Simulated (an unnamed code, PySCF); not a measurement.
Si2H4Cl2: results and run times by method

Si2H4Cl2 has 8 atoms, and is taken here as neutral and with spin multiplicity 1. A run at the CCSD(T)/def2-TZVPP level (224 basis functions) took 69 s in the unnamed code, on 4 threads of an Arm Neoverse V1.

Neighbour distances: Si–Cl 2.06 to 2.07 Å, Si–Si 2.36 Å, Si–H 1.48 to 1.74 Å. The geometry comes from a search for a transition state. Single points, run with the unnamed code. Each one ran with 4 threads of an Arm Neoverse V1.

Method     Basis                       Energy (hartree)  Correlation energy (hartree)  HOMO–LUMO gap (eV)  Wall time  Notes
BLYP-D4    def2-TZVPP (224 functions)  −1501.85331       –                             –                   2.1 s
PBE-D4     def2-TZVPP (224 functions)  −1501.18575       –                             –                   2.0 s
B97M-V     def2-TZVPP (224 functions)  −1501.47298       –                             –                   9.0 s
r²SCAN-D4  def2-TZVPP (224 functions)  −1501.74367       –                             –                   4.5 s
HF         STO-3G (40 functions)       −1482.66864       –                             –                   0.15 s
B3LYP-D4   def2-TZVPP (224 functions)  −1501.94025       –                             –                   4.1 s
PBE0-D4    def2-TZVPP (224 functions)  −1501.31397       –                             4.56                4.9 s
ωB97M-V    def2-TZVPP (224 functions)  −1501.75672       –                             –                   9.0 s
B2PLYP     def2-TZVPP (224 functions)  −1501.34487       –                             –                   5.5 s      20 frozen orbitals
MP2        def2-QZVPP (400 functions)  −1499.98386       −0.69737                      –                   16 s       20 frozen orbitals
RPA@PBE    def2-TZVPP (224 functions)  −1500.30762       −1.12566                      –                   4.3 s      20 frozen orbitals
CCSD(T)    def2-TZVPP (224 functions)  −1499.97633       −0.73342                      –                   69 s       20 frozen orbitals

On like hardware and at like settings, B2PLYP/def2-TZVPP took about 2.7 times as long as PBE-D4/def2-TZVPP, RPA@PBE/def2-TZVPP about 2.1 times and CCSD(T)/def2-TZVPP about 34 times. No ratio to PBE-D4/def2-TZVPP is drawn for MP2/def2-QZVPP, since the runs differ in settings.

Another geometry was used too. Neighbour distances: Si–Cl 2.07 Å, Si–Si 2.34 Å, Si–H 1.49 Å. NMR calculations, computed with PySCF 2.14.0 (with in-house routines). Settings: pcSseg-2 (228 functions); density fitting. Each run used 1 thread of an Arm Neoverse V2.

Method  Mean H shielding (ppm)  HOMO–LUMO gap (eV)
PBE     26.76                   5.63
B3LYP   27.14                   7.31

With matching settings and hardware, B3LYP took about as long as PBE.

Another geometry was used too. Neighbour distances: Si–Cl 2.05 Å, Si–Si 2.34 Å, Si–H 1.48 to 1.49 Å. The geometry need not be a minimum. Single points, run with the unnamed code. Settings: def2-TZVPP (224 functions).

Method   Energy (hartree)  Correlation energy (hartree)  Wall time  Hardware                                            Notes
PBE-D4   −1501.25833       –                             1.5 s      4 threads, AMD EPYC 7R13 (Zen 3)
CCSD(T)  −1500.05988       −0.71624                      6.5 s      1 × NVIDIA H100 + 4 threads, AMD EPYC 7R13 (Zen 3)  20 frozen orbitals

No cost ratio is given, since the runs differ in hardware.

The CCSD(T)/def2-TZVPP (CPU) run was launched with:
    dft run in.yaml --threads 4 --pin off --events-out ev --progress --plain --max-ram 9574MiB

Each time is the wall time of a single run on a host shared with other jobs, which makes it rough. Other jobs may have used the GPU too. The times of the unnamed code are those of a development build of December 2026. Unless noted, its times include a search for a lower state from other starts. Results belong to these settings; their convergence is not shown here.
